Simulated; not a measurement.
Timings for PdP2: PBEsol and r²SCAN

The system is a crystal of composition PdP2. A relaxation of cell and atoms at the r²SCAN+rVV10 level (6 atoms, 6×6×4 k mesh) finished in 33 s, on 2 threads of an Arm Neoverse V2. Every run below took under ten minutes.

Starting cell: 6 atoms, space group P6_3/mmc, edges of 4.321, 4.321 and 5.374 Å, angles of 90°, 90° and 120°, 14.48 Å³ per atom. Relaxation of cell and atoms, run with an electronic-structure code. Settings: plane waves to 500 eV with PAW; a 6×6×4 k mesh; no spin polarisation. r²SCAN+rVV10 took 33 s on 2 threads of an Arm Neoverse V2. Result: relaxed volume 14.91 Å³/atom, no gap.

Starting cell: 6 atoms, space group P1, edges of 4.324, 4.319 and 5.490 Å, angles of 90.2°, 89.9° and 120.2°, 14.77 Å³ per atom. Relaxation of cell and atoms, run with an electronic-structure code. Settings: plane waves to 420 eV with PAW; a 6×6×4 k mesh; no spin polarisation. PBEsol took 7.8 min on 2 threads of an Arm Neoverse V2. Result: relaxed volume 15.91 Å³/atom, no gap.

The r²SCAN+rVV10 run was launched with:
    dft run input.yaml --threads 2 --pin off --max-ram 2211MiB --backend cpu --events-out ev --progress --plain --runs-dir out

Each time is the wall time of a single run on a host shared with other jobs, which makes it rough. The times of the program are those of a development build of December 2026. Results belong to these settings; their convergence is not shown here.
